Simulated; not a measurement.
C3H3ClN2S at 3 levels of theory: results, times and hardware

C3H3ClN2S (SMILES Sn1cc(Cl)cn1) has 10 atoms, and is taken here as neutral and with spin multiplicity 1. A run at the CCSD(T)/def2-SVP level (121 basis functions) took 13 s, on 2 threads of an Intel Xeon Platinum 8488C (Sapphire Rapids). Every run below took under a minute.

Neighbour distances include: C–Cl 1.72 Å, N–S 1.72 Å, N–N 1.35 Å, C–N 1.34 to 1.38 Å. Single points, run with an electronic-structure code. Each one ran with 2 threads of an Intel Xeon Platinum 8488C (Sapphire Rapids).

Method   Basis                       Energy (hartree)  Correlation energy (hartree)  Wall time  Notes
MP2      def2-TZVPP (281 functions)  −1082.55805       −1.24077                      9.6 s      15 frozen orbitals
CCSD(T)  def2-SVP (121 functions)    −1081.82975       −1.06535                      13 s       15 frozen orbitals

No cost ratio is given, since the runs differ in settings.

Another geometry was used too. Neighbour distances include: C–Cl 1.71 Å, N–S 1.71 Å, N–N 1.33 Å, C–N 1.32 to 1.35 Å. Single point, run with an electronic-structure code. Settings: def2-SVP (121 functions); no search from other starts. r²SCAN-D4 took 2.5 s on 2 threads of an Intel Xeon Platinum 8488C (Sapphire Rapids). Result: energy −1083.34788 hartree, HOMO–LUMO gap 4.14 eV.

The CCSD(T)/def2-SVP run was launched with:
    dft run input.yaml --threads 2 --pin off --max-ram 5220MiB --events-out events.jsonl --progress --plain --runs-dir runs

Times are wall-clock times, each measured once on a shared host, where other jobs can slow it. The times of the program are those of a development build of December 2026. Unless noted, its times include a search for a lower state from other starts. Results belong to these settings; their convergence is not shown here.
